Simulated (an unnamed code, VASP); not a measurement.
The cost of calculations on InGaP2

The system is a crystal of composition InGaP2. A relaxation of cell and atoms at the r²SCAN+rVV10 level (8 atoms, 6×6×6 k mesh) took 2.2 h in VASP, with 1 MPI rank on an AMD EPYC (Zen 5).

Starting cell: 8 atoms, space group I4/mcm, edges of 5.758 Å, angles of 107.7°, 107.7° and 113.2°, 18.31 Å³ per atom. Relaxation of cell and atoms, computed with VASP 6.6.1. Settings: plane waves to 550 eV with PAW (Ga_d, In_d, P); a 6×6×6 k mesh; no spin polarisation. r²SCAN+rVV10 took 2.2 h with 1 MPI rank on an AMD EPYC (Zen 5). Result: relaxed volume 18.88 Å³/atom, no gap.

The time of r²SCAN+rVV10 includes a first relaxation with PBE, which took 19 min.

Starting cell: 8 atoms, space group I4/mcm, edges of 6.308 Å, angles of 104.8°, 104.8° and 119.2°, 23.62 Å³ per atom. Relaxation of cell and atoms, computed with the unnamed code. Settings: plane waves to 420 eV with PAW; a 4×4×4 k mesh; no spin polarisation; PBEsol. Result: relaxed volume 18.31 Å³/atom, no gap.

Each step of the r²SCAN+rVV10 run was launched with:
    mpirun -np 1 vasp_std > vasp.out

Each time is the wall time of a single run on a host shared with other jobs, which makes it rough. The unnamed code was a development build of December 2026. The results hold for the settings shown, and need not be converged.
